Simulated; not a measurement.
How long does CCSD(T) take for ZnPNH3F?

ZnPNH3F (SMILES N[PH][Zn][F]) has 7 atoms, and is taken here as neutral and with spin multiplicity 1. A run at the CCSD(T)/def2-TZVPP level (210 basis functions) took 2.9 min, on 2 threads of an Arm Neoverse V1. Every run below took under five minutes.

Neighbour distances include: Zn–P 2.28 Å, Zn–F 1.76 Å, P–N 1.71 Å, P–H 1.42 Å. Single points, run with an electronic-structure code. Each run used 2 threads of an Arm Neoverse V1.

Method     Basis                       Energy (hartree)  Correlation energy (hartree)  HOMO–LUMO gap (eV)  Dipole (D)  Wall time  Notes
BLYP-D4    def2-TZVPP (210 functions)  −2277.34853       –                             3.88                –           3.0 s
revPBE-D4  def2-TZVPP (210 functions)  −2277.05513       –                             3.95                –           2.9 s
B97M-V     def2-TZVPP (210 functions)  −2276.78290       –                             4.25                –           15 s
r²SCAN-D4  def2-TZVPP (210 functions)  −2277.16453       –                             4.40                2.83        8.5 s      also forces
HSE06-D4   def2-TZVPP (210 functions)  −2276.72529       –                             4.99                –           6.0 s
PBE0-D4    def2-TZVPP (210 functions)  −2276.74082       –                             5.75                –           4.9 s
ωB97X-V    def2-TZVPP (210 functions)  −2276.99749       –                             9.79                –           13 s
PBE-QIDH   def2-TZVPP (210 functions)  −2276.38206       –                             –                   –           8.5 s      16 frozen orbitals
MP2        def2-QZVPP (374 functions)  −2275.57067       −1.21459                      –                   –           26 s       16 frozen orbitals
RPA@PBE    def2-TZVPP (210 functions)  −2275.82968       −1.61781                      –                   –           8.0 s      16 frozen orbitals
CCSD(T)    def2-TZVPP (210 functions)  −2275.43191       −1.13682                      –                   –           2.9 min    16 frozen orbitals

With matching settings and hardware, PBE-QIDH/def2-TZVPP took about 2.9 times as long as BLYP-D4/def2-TZVPP, RPA@PBE/def2-TZVPP about 2.7 times and CCSD(T)/def2-TZVPP about 59 times. No ratio to BLYP-D4/def2-TZVPP is drawn for r²SCAN-D4/def2-TZVPP or MP2/def2-QZVPP, since the runs differ in settings.

The CCSD(T)/def2-TZVPP run was launched with:
    dft run in.yaml --threads 2 --pin off --events-out ev --progress --plain --max-ram 4352MiB

Times are wall-clock times, each measured once on a host shared with other jobs, which makes it rough. The times of the program are those of a development build of December 2026. Unless noted, its times include a search for a lower state from other starts. Results belong to these settings; their convergence is not shown here.
